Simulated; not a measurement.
# BSiF3 at 2 levels of theory: results, times and hardware

BSiF3 has 5 atoms, and is taken here as neutral and with spin multiplicity 1. A run at the r²SCAN-D4/def2-SVP level (74 basis functions) finished in 0.91 s, on 1 thread of an Intel Xeon 6975P-C (Granite Rapids). Every run below took under ten seconds.

Neighbour distances: Si–F 1.62 Å, B–F 1.25 Å. No bond of normal length joins BF and SiF2, which come within 3.17 Å. Single points, computed with an electronic-structure code. Each run used 1 thread of an Intel Xeon 6975P-C (Granite Rapids).
- r²SCAN-D4 (def2-SVP, 74 functions; no search from other starts): 0.91 s; energy −613.38942 hartree, HOMO–LUMO gap 3.77 eV
- HF (STO-3G, 29 functions): 0.12 s; energy −604.04217 hartree

No cost ratio is given, since the runs differ in settings.

The r²SCAN-D4/def2-SVP run was launched with `dft run input.yaml --threads 1 --pin off --max-ram 2610MiB --events-out events.jsonl --progress --plain --runs-dir runs`.

Each time is the wall time of a single run on a host shared with other jobs, which makes it rough. The program was a development build of December 2026, and later builds may differ in speed. Unless noted, its times include a search for a lower state from other starts. Results belong to these settings; their convergence is not shown here.
